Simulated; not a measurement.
# C8H10 at 2 levels of theory: results, times and hardware

C8H10 (SMILES C=CC1=C(C=C)CC1) has 18 atoms, and is taken here as neutral and with spin multiplicity 3, which need not be its ground state. A run at the B2GP-PLYP/cc-pVTZ level (380 basis functions) finished in 9.5 s, on one NVIDIA H100 GPU and 2 threads of an AMD EPYC 7R13 (Zen 3).

Neighbour distances: C–C 1.34 to 1.56 Å, C–H 1.08 to 1.09 Å. Single points, run with an electronic-structure code. Settings: unrestricted.
- ωB97X (def2-SVPD, 240 functions; also forces): 76 s on 2 threads of an AMD EPYC 7R13 (Zen 3); energy −310.39404 hartree, dipole 0.66 D
- B2GP-PLYP (cc-pVTZ, 380 functions; 8 frozen orbitals): 9.5 s on one NVIDIA H100 GPU and 2 threads of an AMD EPYC 7R13 (Zen 3); energy −310.43629 hartree

No ratio is drawn from the two times, since the runs differ in hardware and settings.

The B2GP-PLYP/cc-pVTZ run was launched with `dft run in.yaml --threads 2 --pin off --events-out ev --progress --plain --max-ram 32768MiB --backend cuda --devices 0, --max-vram 18GiB`.

Times are wall-clock times, each measured once on a shared host, where other jobs can slow it. Other jobs may have used the GPU too. The times of the program are those of a development build of December 2026. Unless noted, its times include a search for a lower state from other starts. Results belong to these settings; their convergence is not shown here.
